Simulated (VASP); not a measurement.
# PuO: results and run times by method

The system is a crystal of composition PuO. A run at the HSE06 level (2 atoms, 6×6×6 k mesh) finished in 51 min in VASP, with 4 MPI ranks on an AMD EPYC 9R14 (Zen 4).

Cell: 2 atoms, space group F-43m, edges of 3.900 Å, angles of 60°, 20.97 Å³ per atom. Single points with populations, computed with VASP 6.6.1. Settings: a 6×6×6 k mesh; spin-polarised.
- PBE+U (plane waves to 600 eV with PAW (O, Pu); U = 4 eV on Pu; symmetry off): 7.1 min with 1 MPI rank on an AMD EPYC 9R14 (Zen 4); no gap, pressure 1.9 GPa, net moment 5.93 μB
- HSE06 (plane waves to 520 eV with PAW (O, Pu); also fields on a grid): 51 min with 4 MPI ranks on an AMD EPYC 9R14 (Zen 4); no gap, pressure −4.1 GPa, net moment 5.99 μB

No ratio is drawn from the two times, since the runs differ in hardware and settings. The time of HSE06 includes a first step with PBE, which took 13 s.

Each step of the HSE06 run was launched with `mpirun -np 4 vasp_std > vasp.out`.

Each time is the wall time of a single run on a shared host, where other jobs can slow it. Some runs may not have reached the lowest state. Results belong to these settings; their convergence is not shown here.
